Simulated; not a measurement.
# SnGeNH2F at 2 levels of theory: results, times and hardware

SnGeNH2F has 6 atoms, and is taken here as neutral and with spin multiplicity 1. A run at the CCSD(T)/def2-SVP level (96 basis functions) needed 21 s, on 1 thread of an Intel Xeon Platinum 8259CL (Cascade Lake).

Neighbour distances include: Sn–Ge 2.66 Å, Sn–F 2.25 Å, Sn–N 2.29 Å, Ge–F 1.97 Å. Single points, run with an electronic-structure code. Settings: core potential. Each run used 1 thread of an Intel Xeon Platinum 8259CL (Cascade Lake).

| Method | Basis | Energy (hartree) | Correlation energy (hartree) | Wall time | Notes |
| --- | --- | --- | --- | --- | --- |
| MP2 | def2-TZVPP (188 functions) | −2444.89710 | −1.01607 | 12 s | 15 frozen orbitals |
| CCSD(T) | def2-SVP (96 functions) | −2444.12672 | −0.70967 | 21 s | 15 frozen orbitals |

No ratio is drawn from the two times, since the runs differ in settings.

The CCSD(T)/def2-SVP run was launched with `dft run input.yaml --threads 1 --pin off --max-ram 2610MiB --events-out events.jsonl --progress --plain --runs-dir runs`.

Each time is the wall time of a single run on a host shared with other jobs, which makes it rough. The times of the program are those of a development build of December 2026. Unless noted, its times include a search for a lower state from other starts. The results hold for the settings shown, and need not be converged.
